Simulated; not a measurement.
# What HF and r²SCAN cost for C3H12AlNSi

C3H12AlNSi (SMILES [AlH3-][N+]1([SiH3])CCC1) has 18 atoms, and is taken here as neutral and with spin multiplicity 1. A run at the r²SCAN-D4/def2-SVP level (152 basis functions) finished in 0.76 s, on 4 threads of an AMD EPYC 9R45 (Zen 5). Every run below took under ten seconds.

Neighbour distances include: Si–N 1.77 Å, Al–N 2.02 Å, C–N 1.47 Å, C–C 1.53 Å. Single points, run with an electronic-structure code. Each run used 4 threads of an AMD EPYC 9R45 (Zen 5).

| Method | Basis | Energy (hartree) | Wall time | Notes |
| --- | --- | --- | --- | --- |
| r²SCAN-D4 | def2-SVP (152 functions) | −707.72082 | 0.76 s | no search from other starts |
| HF | STO-3G (50 functions) | −697.57125 | 0.12 s |  |

No cost ratio is given, since the runs differ in settings.

The r²SCAN-D4/def2-SVP run was launched with `dft run input.yaml --threads 4 --pin off --max-ram 7830MiB --events-out events.jsonl --progress --plain --runs-dir runs`.

Times are wall-clock times, each measured once on a host shared with other jobs, which makes it rough. The program was a development build of December 2026, and later builds may differ in speed. Unless noted, its times include a search for a lower state from other starts. The results hold for the settings shown, and need not be converged.
